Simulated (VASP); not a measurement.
Timings for Mg3Cd2Te3: PBE and r²SCAN

The system is a crystal of composition Mg3Cd2Te3. A run at the r²SCAN level (8 atoms, 6×6×6 k mesh) finished in 10 min in VASP, with 1 MPI rank on an AMD EPYC (Zen 5).

Cell: 8 atoms, space group Pm-3m, edges of 6.032 Å, angles of 90°, 27.43 Å³ per atom. Single points, computed with VASP 6.6.1. Settings: a 6×6×6 k mesh; no spin polarisation.

Method  Basis                     Gap (eV)  Pressure (GPa)  Wall time  Hardware                                         Notes
PBE     PAW (Cd, Mg, Te), 520 eV  none      0.0             74 s       1 MPI rank, Intel Xeon 6975P-C (Granite Rapids)
r²SCAN  PAW (Cd, Mg, Te), 660 eV  none      −1.0            10 min     1 MPI rank, AMD EPYC (Zen 5)                     also fields on a grid

No cost ratio is given, since the runs differ in hardware and settings. The time of r²SCAN includes a first step with PBE, which took 2.4 min.

Each step of the r²SCAN run was launched with:
    mpirun -np 1 vasp_std > vasp.out

Times are wall-clock times, each measured once on a host shared with other jobs, which makes it rough. The results hold for the settings shown, and need not be converged.
